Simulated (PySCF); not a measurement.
# What CAM-B3LYP and PBE0 cost for KH4O2

KH4O2 has 7 atoms, and is taken here with a charge of +1 and with spin multiplicity 1. An NMR calculation at the PBE0/pcSseg-2 level (178 basis functions) took 13 s in PySCF, on 1 thread of an Arm Neoverse V1. Every run below took under a minute.

Neighbour distances: K–O 2.64 Å, O–H 0.96 Å. TDDFT calculation with polarisability, computed with PySCF 2.14.0 (with in-house routines). Settings: def2-SVPD (105 functions); density fitting. CAM-B3LYP (6 singlets and 2 triplets) took 6.0 s on 1 thread of an Arm Neoverse V1. Result: lowest singlet excitation 8.10 eV, HOMO–LUMO gap 11.45 eV.

The geometry is the same as above. NMR calculation with field gradients, run with PySCF 2.14.0 (with in-house routines). Settings: pcSseg-2 (178 functions); density fitting. PBE0 took 13 s on 1 thread of an Arm Neoverse V1. Result: mean H shielding 29.32 ppm, HOMO–LUMO gap 9.30 eV.

Each time is the wall time of a single run on a shared host, where other jobs can slow it. The results hold for the settings shown, and need not be converged.
